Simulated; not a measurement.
Li4Cl5 at 8 levels of theory: results, times and hardware

Li4Cl5 has 9 atoms, and is taken here with a charge of −1 and with spin multiplicity 1. A run at the CCSD(T)/def2-SVPD level (183 basis functions) needed 88 s, on 4 threads of an Arm Neoverse V1, building on an earlier run. Every run below took under five minutes.

Neighbour distances: Li–Cl 2.24 to 2.47 Å, Li–Li 2.62 to 3.03 Å. Single points, computed with an electronic-structure code. Settings: no search from other starts; started from an earlier run. Hardware for each run: 4 threads of an Arm Neoverse V1.

Method     Basis                       Energy (hartree)  Correlation energy (hartree)  HOMO–LUMO gap (eV)  Wall time  Notes
BLYP-D4    def2-TZVPD (298 functions)  −2331.80250       –                             4.70                7.5 s
PBE-D4     def2-TZVPD (298 functions)  −2330.77843       –                             4.82                7.0 s      also forces
r²SCAN-D4  def2-TZVPD (298 functions)  −2331.65093       –                             5.61                12 s
HSE06-D4   def2-TZVPD (298 functions)  −2330.94316       –                             5.94                11 s
PBE0-D4    def2-TZVPD (298 functions)  −2330.98636       –                             6.58                11 s
ωB97X-V    def2-TZVPD (298 functions)  −2331.46172       –                             9.79                23 s
MP2        def2-TZVPD (298 functions)  −2329.15640       −1.13852                      –                   8.5 s      25 frozen orbitals
CCSD(T)    def2-SVPD (183 functions)   −2328.16508       −0.88960                      –                   88 s       25 frozen orbitals

No ratio to PBE-D4/def2-TZVPD is drawn for the higher levels, since the runs differ in settings.

The CCSD(T)/def2-SVPD run was launched with:
    dft run in.yaml --threads 4 --pin off --events-out ev --progress --plain --max-ram 4787MiB

Each time is the wall time of a single run on a shared host, where other jobs can slow it. The times of the program are those of a development build of December 2026. The results hold for the settings shown, and need not be converged.
